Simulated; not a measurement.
# The cost of calculations on CH5B4

CH5B4 has 10 atoms, and is taken here with a charge of −1 and with spin multiplicity 1. A run at the CCSD(T)/def2-TZVPPD level (270 basis functions) needed 9.5 min, on 4 threads of an Arm Neoverse V1, building on an earlier run. Every run below took under ten minutes.

Neighbour distances: B–C 1.56 Å, B–B 1.68 to 1.83 Å, C–H 1.09 Å, B–H 1.21 to 1.22 Å. Single points, computed with an electronic-structure code. Settings: no search from other starts. Each one ran with 4 threads of an Arm Neoverse V1.

| Method | Basis | Energy (hartree) | Correlation energy (hartree) | HOMO–LUMO gap (eV) | Wall time | Notes |
| --- | --- | --- | --- | --- | --- | --- |
| LDA | def2-TZVPD (230 functions) | −139.08856 | – | 4.03 | 1.3 s | started from an earlier run |
| PBE-D4 | def2-TZVPD (230 functions) | −140.37775 | – | 3.79 | 2.2 s | started from an earlier run |
| r²SCAN-D4 | def2-TZVPD (230 functions) | −140.50160 | – | 4.49 | 4.2 s | started from an earlier run |
| HF | 6-31G (55 functions) | −139.40222 | – | 13.08 | 0.20 s |  |
| B3LYP-D4 | def2-TZVPD (230 functions) | −140.61403 | – | 4.74 | 2.7 s | started from an earlier run |
| PBE0-D4 | def2-TZVPD (230 functions) | −140.40818 | – | 5.15 | 2.7 s | started from an earlier run |
| ωB97M-V | def2-TZVPD (230 functions) | −140.51179 | – | 7.54 | 9.5 s | started from an earlier run |
| MP2 | def2-TZVPD (230 functions) | −140.13924 | −0.61257 | – | 2.6 s | 5 frozen orbitals; started from an earlier run |
| RPA@PBE | def2-TZVPD (230 functions) | −140.51352 | −1.02382 | – | 5.0 s | 5 frozen orbitals; started from an earlier run |
| CCSD(T) | def2-TZVPPD (270 functions) | −140.21395 | −0.68642 | – | 9.5 min | 5 frozen orbitals; started from an earlier run |

No ratio to PBE-D4/def2-TZVPD is drawn for the higher levels, because of different settings or a start from an earlier run.

The CCSD(T)/def2-TZVPPD run was launched with `dft run in.yaml --threads 4 --pin off --events-out ev --progress --plain --max-ram 3916MiB`.

Each time is the wall time of a single run on a host shared with other jobs, which makes it rough. The times of the program are those of a development build of December 2026. Results belong to these settings; their convergence is not shown here.
